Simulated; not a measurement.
# What PBE and full CI cost for C2H5

C2H5 (SMILES [CH2]C) has 7 atoms, and is taken here as neutral and with spin multiplicity 4, which need not be its ground state. A run at the full CI/STO-3G level (15 basis functions) took 59 s, on 1 thread of an Arm Neoverse V1. Every run below took under a minute.

Neighbour distances: C–C 1.47 Å, C–H 1.07 to 1.10 Å. Single points, run with an electronic-structure code. Settings: STO-3G (15 functions); unrestricted. Each run used 1 thread of an Arm Neoverse V1.

| Method | Energy (hartree) | Correlation energy (hartree) | Wall time | Notes |
| --- | --- | --- | --- | --- |
| BLYP | −77.53407 | – | 3.9 s |  |
| PBE | −77.47444 | – | 3.9 s |  |
| r²SCAN | −77.53882 | – | 16 s |  |
| HF | −77.04033 | – | 0.14 s |  |
| B3LYP | −77.58084 | – | 9.3 s |  |
| PBE0 | −77.48007 | – | 3.9 s |  |
| ωB97M-V | −77.52800 | – | 48 s |  |
| B2PLYP | −77.41100 | – | 2.5 s | 2 frozen orbitals |
| MP2 | −77.11642 | −0.07609 | 0.16 s | 2 frozen orbitals |
| RPA@PBE | −77.20524 | −0.25275 | 6.0 s | 2 frozen orbitals |
| CCSD(T) | −77.15152 | −0.11119 | 0.60 s | 2 frozen orbitals |
| full CI | −77.18230 | – | 59 s | 2 frozen orbitals |

No ratio to PBE is drawn for the higher levels, because of different settings or searches for a lower state. MP2 gives 68 % of the correlation energy of CCSD(T). The T1 diagnostic reaches 0.054, so coupled cluster is less dependable here than usual.

The full CI run was launched with `dft run run.yaml --threads 1 --pin off --max-ram 2610MiB --events-out events.jsonl --progress --plain --runs-dir runs`.

Each time is the wall time of a single run on a host shared with other jobs, which makes it rough. The times of the program are those of a development build of December 2026. Unless noted, its times include a search for a lower state from other starts. Results belong to these settings; their convergence is not shown here.
